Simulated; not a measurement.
# What PBE and PBE0 cost for In4N4H16

In4N4H16 has 24 atoms, and is taken here as neutral and with spin multiplicity 3, which need not be its ground state. A run at the PBE0-D4/def2-TZVP level (420 basis functions) took 10 s, on one NVIDIA H100 GPU and 2 threads of an AMD EPYC 7R13 (Zen 3).

Neighbour distances: In–N 2.23 to 2.24 Å, In–H 1.73 Å, N–H 1.02 to 1.03 Å. Single points, computed with an electronic-structure code. Settings: def2-TZVP (420 functions); unrestricted; no search from other starts; density fitting; core potential. Each one ran with one NVIDIA H100 GPU and 2 threads of an AMD EPYC 7R13 (Zen 3).

| Method | Energy (hartree) | Wall time | Notes |
| --- | --- | --- | --- |
| PBE-D4 | −988.89620 | 6.5 s | started from an earlier run |
| PBE0-D4 | −988.88719 | 10 s |  |

No cost ratio is given, since the runs differ in settings.

The PBE0-D4 run was launched with `dft run in.yaml --threads 2 --pin off --events-out ev --progress --plain --max-ram 22528MiB --backend cuda --devices 0, --max-vram 18GiB`.

Times are wall-clock times, each measured once on a shared host, where other jobs can slow it. Other jobs may have used the GPU too. The program was a development build of December 2026, and later builds may differ in speed. Results belong to these settings; their convergence is not shown here.
